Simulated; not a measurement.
How long does PBE0 take for CH7GaO?

CH7GaO has 10 atoms, and is taken here as neutral and with spin multiplicity 1. A geometry optimisation at the PBE0/def2-SVP level (95 basis functions) took 21 s, on 2 threads of an Arm Neoverse V1. Every run below took under a minute.

Neighbour distances at the start: Ga–O 1.80 Å, Ga–H 1.56 to 1.57 Å, O–H 0.96 Å, C–H 1.10 to 1.11 Å. No bond of normal length joins GaH3O and CH4, which come within 1.87 Å. Geometry optimisation, run with an electronic-structure code. Settings: def2-SVP (95 functions). PBE0 took 21 s on 2 threads of an Arm Neoverse V1. Result: energy −2041.67499 hartree, dipole 1.54 D.

Neighbour distances at the start: Ga–O 1.79 Å, Ga–H 1.55 to 1.57 Å, O–H 0.97 Å, C–H 1.10 to 1.11 Å. No bond of normal length joins GaH3O and CH4, which come within 1.88 Å. Geometry optimisation, run with an electronic-structure code. Settings: def2-SVP (95 functions). r²SCAN took 45 s on 2 threads of an Arm Neoverse V2. Result: energy −2041.99127 hartree, dipole 1.55 D.

The PBE0 run was launched with:
    dft run input.yaml --threads 2 --pin off --max-ram 3072MiB --backend cpu --events-out ev --progress --plain --runs-dir out

Each time is the wall time of a single run on a shared host, where other jobs can slow it. The program was a development build of December 2026, and later builds may differ in speed. Unless noted, its times include a search for a lower state from other starts. Results belong to these settings; their convergence is not shown here.
